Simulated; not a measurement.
# How long does r²SCAN take for CH4BF3O?

CH4BF3O has 10 atoms, and is taken here as neutral and with spin multiplicity 1. A run at the r²SCAN-D4/def2-SVP level (104 basis functions) needed 2.0 s, on 2 threads of an Arm Neoverse V2.

Neighbour distances include: C–F 1.36 Å, C–O 1.40 Å, B–F 1.34 Å, O–H 0.97 Å. No bond of normal length joins CH3FO and BHF2, which come within 1.88 Å. Single points, computed with an electronic-structure code. Hardware for each run: 2 threads of an Arm Neoverse V2.
- r²SCAN-D4 (def2-SVP, 104 functions; no search from other starts): 2.0 s; energy −439.67788 hartree, HOMO–LUMO gap 9.02 eV
- HF (STO-3G, 34 functions): 0.14 s; energy −432.15713 hartree

No cost ratio is given, since the runs differ in settings.

The r²SCAN-D4/def2-SVP run was launched with `dft run input.yaml --threads 2 --pin off --max-ram 5220MiB --events-out events.jsonl --progress --plain --runs-dir runs`.

Times are wall-clock times, each measured once on a shared host, where other jobs can slow it. The times of the program are those of a development build of December 2026. Unless noted, its times include a search for a lower state from other starts. Results belong to these settings; their convergence is not shown here.
